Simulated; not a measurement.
# How long does B3LYP take for C5H12O2?

C5H12O2 (SMILES CCOCOCC) has 19 atoms, and is taken here as neutral and with spin multiplicity 3, which need not be its ground state. A run at the B3LYP/ANO-RCC-VTZP level (378 basis functions) took 26 s, on one NVIDIA H100 GPU and 2 threads of an AMD EPYC 7R13 (Zen 3).

Neighbour distances: C–O 1.37 to 1.42 Å, C–C 1.51 to 1.52 Å, C–H 1.09 to 1.11 Å. Single point, run with an electronic-structure code. Settings: ANO-RCC-VTZP (378 functions); unrestricted. B3LYP took 26 s on one NVIDIA H100 GPU and 2 threads of an AMD EPYC 7R13 (Zen 3). Result: energy −348.28898 hartree.

Another geometry was used too. Neighbour distances: C–O 1.39 to 1.42 Å, C–C 1.51 Å, C–H 1.09 to 1.10 Å. Single point, computed with an electronic-structure code. Settings: 3-21G (87 functions); unrestricted. HF took 4.5 s on 4 threads of an Arm Neoverse V1. Result: energy −343.76579 hartree.

The B3LYP/ANO-RCC-VTZP run was launched with `dft run in.yaml --threads 2 --pin off --events-out ev --progress --plain --max-ram 32768MiB --backend cuda --devices 0, --max-vram 18GiB`.

Times are wall-clock times, each measured once on a shared host, where other jobs can slow it. Other jobs may have used the GPU too. The times of the program are those of a development build of December 2026. Unless noted, its times include a search for a lower state from other starts. Results belong to these settings; their convergence is not shown here.
